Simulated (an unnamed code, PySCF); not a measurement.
# How long does CCSD(T) take for C3H9B?

C3H9B has 13 atoms, and is taken here as neutral and with spin multiplicity 1. A run at the CCSD(T)/def2-TZVPP level (250 basis functions) took 2.2 min in the unnamed code, on 4 threads of an Intel Xeon at 2.5 GHz.

Neighbour distances: C–C 1.52 Å, B–C 1.44 to 1.76 Å, C–H 1.09 to 1.10 Å, B–H 1.19 to 1.27 Å. The geometry comes from a search for a transition state. Single points, run with the unnamed code. Each one ran with 4 threads of an Intel Xeon at 2.5 GHz.

| Method | Basis | Energy (hartree) | Correlation energy (hartree) | HOMO–LUMO gap (eV) | Wall time | Notes |
| --- | --- | --- | --- | --- | --- | --- |
| LDA | def2-TZVPP (250 functions) | −143.09989 | – | – | 2.6 s |  |
| PBE-D4 | def2-TZVPP (250 functions) | −144.32912 | – | – | 3.6 s |  |
| B97M-V | def2-TZVPP (250 functions) | −144.55233 | – | – | 11 s |  |
| r²SCAN-D4 | def2-TZVPP (250 functions) | −144.44442 | – | – | 6.5 s |  |
| HF | STO-3G (29 functions) | −141.63742 | – | – | 0.25 s |  |
| B3LYP-D4 | def2-TZVPP (250 functions) | −144.56517 | – | – | 4.5 s |  |
| PBE0-D4 | def2-TZVPP (250 functions) | −144.35469 | – | 6.40 | 4.3 s |  |
| ωB97M-V | def2-TZVPP (250 functions) | −144.43757 | – | – | 12 s |  |
| B2PLYP | def2-TZVPP (250 functions) | −144.38653 | – | – | 11 s | 4 frozen orbitals |
| MP2 | def2-QZVPP (498 functions) | −144.16659 | −0.70803 | – | 47 s | 4 frozen orbitals |
| RPA@PBE | def2-TZVPP (250 functions) | −144.56141 | −1.14654 | – | 9.6 s | 4 frozen orbitals |
| CCSD(T) | def2-TZVPP (250 functions) | −144.19511 | −0.74382 | – | 2.2 min | 4 frozen orbitals |

At the same numerical settings on the same kind of machine, B2PLYP/def2-TZVPP took about 3.1 times as long as PBE-D4/def2-TZVPP, RPA@PBE/def2-TZVPP about 2.7 times and CCSD(T)/def2-TZVPP about 37 times. No ratio to PBE-D4/def2-TZVPP is drawn for MP2/def2-QZVPP, since the runs differ in settings.

Another geometry was used too. Neighbour distances: C–C 1.52 Å, B–C 1.56 Å, C–H 1.09 to 1.10 Å, B–H 1.20 Å. Single point, run with PySCF 2.14.0. Settings: 6-31G* (74 functions). G₀W₀@B3LYP result: HOMO–LUMO gap 12.40 eV.

The GW gap is that between quasiparticle levels.

The CCSD(T)/def2-TZVPP run was launched with `dft run in.yaml --threads 4 --pin off --events-out ev --progress --plain --max-ram 9574MiB`.

Each time is the wall time of a single run on a host shared with other jobs, which makes it rough. The times of the unnamed code are those of a development build of December 2026. Unless noted, its times include a search for a lower state from other starts. The results hold for the settings shown, and need not be converged.
